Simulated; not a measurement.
# The cost of calculations on RbLiZnS2

The system is a crystal of composition RbLiZnS2. A run at the HSE06 level (5 atoms, 6×6×6 k mesh) needed 4.5 min, on 4 threads of an Arm Neoverse V2. Every run below took under five minutes.

Cell: 5 atoms, space group I-4m2, edges of 7.361 Å, angles of 148.6°, 148.6° and 45°, 21.60 Å³ per atom. Single points with forces and stress, run with an electronic-structure code. Settings: no spin polarisation.

| Method | Basis | k mesh | Gap (eV) | Pressure (GPa) | Largest force (eV/Å) | Wall time | Hardware | Notes |
| --- | --- | --- | --- | --- | --- | --- | --- | --- |
| PBE | PAW, 420 eV | 6×6×6 | 2.56 | 1.2 | 0.134 | 7.2 s | 4 threads, Intel Xeon at 2.5 GHz (Skylake/Cascade Lake) | also fields on a grid |
| r²SCAN | PAW, 500 eV | 10×10×10 | 3.13 | 0.0 | 0.002 | 17 s | 4 threads, Arm Neoverse V2 | also bands on a path |
| HF | PAW, 420 eV | 6×6×6 | 10.38 | 4.9 | 0.185 | 4.7 min | 4 threads, Arm Neoverse V2 | also bands on a path |
| HSE06 | PAW, 420 eV | 6×6×6 | 3.70 | 0.5 | 0.014 | 4.5 min | 4 threads, Arm Neoverse V2 | also bands on a path and fields on a grid |
| PBE0 | PAW, 420 eV | 6×6×6 | 4.38 | 0.4 | 0.007 | 4.2 min | 4 threads, Arm Neoverse V2 | also bands on a path |

On like hardware and at like settings, PBE0 took about 0.88 times as long as HF. A ratio under one can come from fewer iterations or a quieter host. No ratio to HF is drawn for HSE06, since the runs differ in settings. From PBE to HSE06 the gap goes from 2.56 to 3.70 eV.

Starting cell: 5 atoms, space group I-4m2, edges of 7.446 Å, angles of 148.7°, 148.7° and 44.9°, 22.28 Å³ per atom. Relaxations of cell and atoms, run with an electronic-structure code. Settings: an 8×8×8 k mesh; no spin polarisation. Each run used 4 threads of an Arm Neoverse V2.

| Method | Basis | Relaxed volume (Å³/atom) | Gap (eV) | Wall time |
| --- | --- | --- | --- | --- |
| LDA | PAW, 420 eV | 19.84 | 2.60 | 19 s |
| r²SCAN | PAW, 500 eV | 21.60 | 3.13 | 37 s |

No ratio is drawn from the two times, since the runs differ in settings.

The HSE06 run was launched with `dft run input.yaml --threads 4 --pin off --max-ram 5529MiB --backend cpu --events-out ev --progress --plain --runs-dir out`.

Each time is the wall time of a single run on a host shared with other jobs, which makes it rough. The times of the program are those of a development build of December 2026. Gaps are read on the k mesh, which can miss the band edges. Results belong to these settings; their convergence is not shown here.
